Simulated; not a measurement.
How long does PBE0-DH take for CdSiNH5O?

CdSiNH5O has 9 atoms, and is taken here as neutral and with spin multiplicity 3, which need not be its ground state. A run at the PBE0-DH/x2c-TZVPPall level (253 basis functions) needed 38 s, on 4 threads of an Intel Xeon Platinum 8259CL (Cascade Lake).

Neighbour distances include: Cd–O 1.96 Å, Cd–N 2.00 Å, Si–O 1.64 Å, Si–H 1.50 Å. Single point, computed with an electronic-structure code. Settings: def2-TZVPD (205 functions); unrestricted; core potential. PBE0 took 17 s on 2 threads of an Arm Neoverse V2. Result: energy −589.91495 hartree.

Another geometry was used too. Neighbour distances include: Cd–O 1.96 Å, Cd–N 2.00 Å, Si–O 1.62 Å, Si–H 1.49 to 1.50 Å. Single point with forces, run with an electronic-structure code. Settings: x2c-TZVPPall (253 functions); unrestricted. PBE0-DH (21 frozen orbitals) took 38 s on 4 threads of an Intel Xeon Platinum 8259CL (Cascade Lake). Result: energy −6016.28965 hartree.

The PBE0-DH/x2c-TZVPPall run was launched with:
    dft run in.yaml --threads 4 --pin off --events-out ev --progress --plain --max-ram 10444MiB

Times are wall-clock times, each measured once on a shared host, where other jobs can slow it. The program was a development build of December 2026, and later builds may differ in speed. Unless noted, its times include a search for a lower state from other starts. The results hold for the settings shown, and need not be converged.
